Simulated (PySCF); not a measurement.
What PBE and B3LYP cost for C2H7BClP

C2H7BClP (SMILES C=C[BH-]([PH3+])Cl) has 12 atoms, and is taken here as neutral and with spin multiplicity 1. An NMR calculation at the B3LYP/pcSseg-2 level (292 basis functions) finished in 35 s in PySCF, on 1 thread of an Arm Neoverse V2. Every run below took under five minutes.

Neighbour distances include: B–Cl 1.87 Å, B–P 1.98 Å, C–C 1.34 Å, B–C 1.58 Å. NMR calculations, computed with PySCF 2.14.0 (with in-house routines). Settings: pcSseg-2 (292 functions); density fitting.

Method  Mean C shielding (ppm)  Mean H shielding (ppm)  HOMO–LUMO gap (eV)  Wall time  Hardware
LDA     30.7                    25.72                   4.99                35 s       1 thread, Arm Neoverse V2
PBE     36.4                    26.24                   5.03                40 s       1 thread, Arm Neoverse V2
B3LYP   35.5                    26.58                   6.64                35 s       1 thread, Arm Neoverse V2
PBE0    39.9                    26.37                   7.09                72 s       1 thread, Arm Neoverse N1

With matching settings and hardware, B3LYP took about 0.87 times as long as PBE. A ratio under one can come from fewer iterations or a quieter host. No ratio to PBE is drawn for PBE0, since the runs differ in hardware.

Times are wall-clock times, each measured once on a host shared with other jobs, which makes it rough. Results belong to these settings; their convergence is not shown here.
